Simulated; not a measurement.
# The cost of calculations on CO3Si

CO3Si (SMILES O=C=O.[O+]#[Si-]) has 5 atoms, and is taken here as neutral and with spin multiplicity 1. A run at the r²SCAN-D4/def2-SVP level (74 basis functions) finished in 2.6 s, on 1 thread of an Arm Neoverse N1.

Neighbour distances: Si–O 1.51 Å, C–O 1.14 to 1.15 Å. No bond of normal length joins CO2 and SiO, which come within 2.65 Å. Single points, run with an electronic-structure code. Each run used 1 thread of an Arm Neoverse N1.
- r²SCAN-D4 (def2-SVP, 74 functions; no search from other starts): 2.6 s; energy −552.85378 hartree
- HF (STO-3G, 29 functions): 0.22 s; energy −544.46129 hartree

No cost ratio is given, since the runs differ in settings.

The r²SCAN-D4/def2-SVP run was launched with `dft run input.yaml --threads 1 --pin off --max-ram 2610MiB --events-out events.jsonl --progress --plain --runs-dir runs`.

Times are wall-clock times, each measured once on a shared host, where other jobs can slow it. The times of the program are those of a development build of December 2026. Unless noted, its times include a search for a lower state from other starts. Results belong to these settings; their convergence is not shown here.
